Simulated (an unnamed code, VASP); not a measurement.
# The cost of calculations on KCaCl3

The system is a crystal of composition KCaCl3. A relaxation of cell and atoms at the r²SCAN+rVV10 level (5 atoms, 4×4×4 k mesh) needed 56 s in the unnamed code, on 2 threads of an Arm Neoverse V2.

Starting cell: 5 atoms, space group R3m, edges of 5.331 Å, angles of 88.9°, 30.29 Å³ per atom. Relaxation of cell and atoms, run with the unnamed code. Further output: fields on a grid. Settings: plane waves to 500 eV with PAW; a 4×4×4 k mesh; no spin polarisation. r²SCAN+rVV10 took 56 s on 2 threads of an Arm Neoverse V2. Result: relaxed volume 30.32 Å³/atom, gap 5.47 eV.

Another cell: 10 atoms, space group Cc, edges of 5.340, 5.340 and 10.664 Å, angles of 87.7°, 87.7° and 89°, 30.35 Å³ per atom. Single point with forces and stress, run with VASP 6.6.1. Settings: plane waves to 500 eV with PAW (Ca_sv, Cl, K_sv); a 4×4×2 k mesh; no spin polarisation; PBEsol. Result: gap 4.92 eV, pressure 0.0 GPa, largest force 0.009 eV/Å.

The r²SCAN+rVV10 run was launched with `dft run input.yaml --threads 2 --pin off --max-ram 2211MiB --backend cpu --events-out ev --progress --plain --runs-dir out`.

Each time is the wall time of a single run on a host shared with other jobs, which makes it rough. The unnamed code was a development build of December 2026, and later builds may differ in speed. Gaps are read on the k mesh, which can miss the band edges. The results hold for the settings shown, and need not be converged.
